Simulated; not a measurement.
Timings for MgCd3O4: r²SCAN and HSE06

The system is a periodic cell of composition MgCd3O4. A run at the HSE06 level (128 atoms, 1×1×1 k mesh) finished in 1.9 min, on one NVIDIA GB300 GPU and 8 threads of an Arm Neoverse V2.

Cell: 128 atoms, space group P1, edges of 12.985 Å, angles of 60°, 12.09 Å³ per atom. Single points with forces, populations and analysis of states, computed with an electronic-structure code. Settings: a 1×1×1 k mesh; no spin polarisation. Hardware for each run: one NVIDIA GB300 GPU and 8 threads of an Arm Neoverse V2.

Method  Basis        Gap (eV)  Largest force (eV/Å)  Wall time
r²SCAN  PAW, 500 eV  0.58      0.082                 8.5 s
HSE06   PAW, 420 eV  1.42      0.127                 1.9 min

No cost ratio is given, since the runs differ in settings.

The HSE06 run was launched with:
    dft run in.yaml --threads 8 --pin off --max-ram 118750MiB --runs-dir r --events-out ev --progress --plain --backend cuda --devices 0,

Times are wall-clock times, each measured once on a host shared with other jobs, which makes it rough. Other jobs may have used the GPU too. The program was a development build of December 2026, and later builds may differ in speed. Gaps are read on the k mesh, which can miss the band edges. Results belong to these settings; their convergence is not shown here.
